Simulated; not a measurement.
# Timings for C2H5F2In: BLYP, CCSD(T) and more

C2H5F2In (SMILES C[CH](F)[InH][F]) has 10 atoms, and is taken here as neutral and with spin multiplicity 1. A run at the CCSD(T)/def2-TZVPP level (244 basis functions) finished in 76 s, on 4 threads of an AMD EPYC 9R45 (Zen 5). Every run below took under five minutes.

Neighbour distances include: In–F 1.97 Å, In–C 2.17 Å, C–F 1.39 Å, C–C 1.51 Å. Single points, run with an electronic-structure code. Settings: core potential. Each run used 4 threads of an AMD EPYC 9R45 (Zen 5).

| Method | Basis | Energy (hartree) | Correlation energy (hartree) | HOMO–LUMO gap (eV) | Dipole (D) | Wall time | Notes |
| --- | --- | --- | --- | --- | --- | --- | --- |
| BLYP-D4 | def2-TZVPP (244 functions) | −469.08301 | – | 3.91 | – | 0.90 s |  |
| revPBE-D4 | def2-TZVPP (244 functions) | −469.14686 | – | 4.04 | – | 0.85 s |  |
| B97M-V | def2-TZVPP (244 functions) | −469.10063 | – | 4.29 | – | 3.0 s |  |
| r²SCAN-D4 | def2-TZVPP (244 functions) | −469.11075 | – | 4.51 | 1.66 | 1.7 s | also forces |
| HSE06-D4 | def2-TZVPP (244 functions) | −468.86959 | – | 5.22 | – | 1.2 s |  |
| PBE0-D4 | def2-TZVPP (244 functions) | −468.88426 | – | 5.97 | – | 1.1 s |  |
| r²SCANh-D4 | def2-TZVPP (244 functions) | −469.08150 | – | 5.23 | – | 1.8 s |  |
| PBE-QIDH | def2-TZVPP (244 functions) | −468.63823 | – | – | – | 2.3 s | 8 frozen orbitals |
| MP2 | def2-QZVPP (460 functions) | −468.26463 | −1.39735 | – | – | 7.5 s | 8 frozen orbitals |
| RPA@PBE | def2-TZVPP (244 functions) | −468.52152 | −1.74393 | – | – | 2.6 s | 8 frozen orbitals |
| CCSD(T) | def2-TZVPP (244 functions) | −468.04661 | −1.19397 | – | – | 76 s | 8 frozen orbitals |

With matching settings and hardware, PBE-QIDH/def2-TZVPP took about 0.78 times as long as B97M-V/def2-TZVPP, RPA@PBE/def2-TZVPP about 0.88 times and CCSD(T)/def2-TZVPP about 26 times. A ratio under one can come from fewer iterations or a quieter host. No ratio to B97M-V/def2-TZVPP is drawn for MP2/def2-QZVPP, since the runs differ in settings.

The CCSD(T)/def2-TZVPP run was launched with `dft run in.yaml --threads 4 --pin off --events-out ev --progress --plain --max-ram 10444MiB`.

Times are wall-clock times, each measured once on a host shared with other jobs, which makes it rough. The times of the program are those of a development build of December 2026. Unless noted, its times include a search for a lower state from other starts. The results hold for the settings shown, and need not be converged.
